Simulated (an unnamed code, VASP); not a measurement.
# Ba3MoO6: results and run times by method

The system is a crystal of composition Ba3MoO6. A relaxation of cell and atoms at the r²SCAN+rVV10 level (10 atoms, 6×6×6 k mesh) took 3.3 h in VASP, with 1 MPI rank on an Intel Xeon (Emerald Rapids).

Starting cell: 10 atoms, space group I4/mmm, edges of 6.290 Å, angles of 120.4°, 120.4° and 89.4°, 17.50 Å³ per atom. Relaxation of cell and atoms, computed with VASP 6.6.1. Settings: plane waves to 660 eV with PAW (Ba_sv, Mo_sv, O); a 6×6×6 k mesh; no spin polarisation. r²SCAN+rVV10 took 3.3 h with 1 MPI rank on an Intel Xeon (Emerald Rapids). Result: relaxed volume 17.83 Å³/atom, gap 2.48 eV.

The time of r²SCAN+rVV10 includes a first relaxation with PBE, which took 43 min.

Starting cell: 10 atoms, space group I4/mmm, edges of 6.328 Å, angles of 119.3°, 119.3° and 91.2°, 18.09 Å³ per atom. Relaxation of cell and atoms, run with the unnamed code. Settings: plane waves to 420 eV with PAW; a 6×6×6 k mesh; no spin polarisation; PBEsol. Result: relaxed volume 17.50 Å³/atom, gap 2.22 eV.

Each step of the r²SCAN+rVV10 run was launched with `mpirun -np 1 vasp_std > vasp.out`.

Each time is the wall time of a single run on a host shared with other jobs, which makes it rough. The unnamed code was a development build of December 2026. Gaps are read on the k mesh, which can miss the band edges. Results belong to these settings; their convergence is not shown here.
